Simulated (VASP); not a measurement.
# What PBE and r²SCAN cost for MgB2H8

The system is a periodic cell of composition MgB2H8. A run at the r²SCAN level (22 atoms, 5×5×5 k mesh) took 12 min in VASP, with 1 MPI rank on an Intel Xeon Platinum 8375C (Ice Lake).

Cell: 22 atoms, space group P4_2nm, edges of 5.649, 5.649 and 6.041 Å, angles of 90°, 8.76 Å³ per atom. Single points with forces, stress and field gradients, computed with VASP 6.6.1. Settings: plane waves to 520 eV with PAW (B, H, Mg); a 5×5×5 k mesh; no spin polarisation. Hardware for each run: 1 MPI rank on an Intel Xeon Platinum 8375C (Ice Lake).
- PBE: 4.0 min; gap 5.64 eV, pressure −0.2 GPa, largest force 0.210 eV/Å
- revPBE: 2.3 min; gap 5.86 eV, pressure 1.0 GPa, largest force 0.188 eV/Å
- r²SCAN: 12 min; gap 6.03 eV, pressure −1.6 GPa, largest force 0.197 eV/Å

No ratio to PBE is drawn for r²SCAN, since the runs differ in settings. The gap is 0.39 eV wider with r²SCAN than with PBE. The time of r²SCAN includes a first step with PBE, which took 2.7 min. A busy host probably lengthened the runs of PBE and r²SCAN.

Each step of the r²SCAN run was launched with `mpirun -np 1 vasp_std > vasp.out`.

Times are wall-clock times, each measured once on a shared host, where other jobs can slow it. Gaps are read on the k mesh, which can miss the band edges. The results hold for the settings shown, and need not be converged.
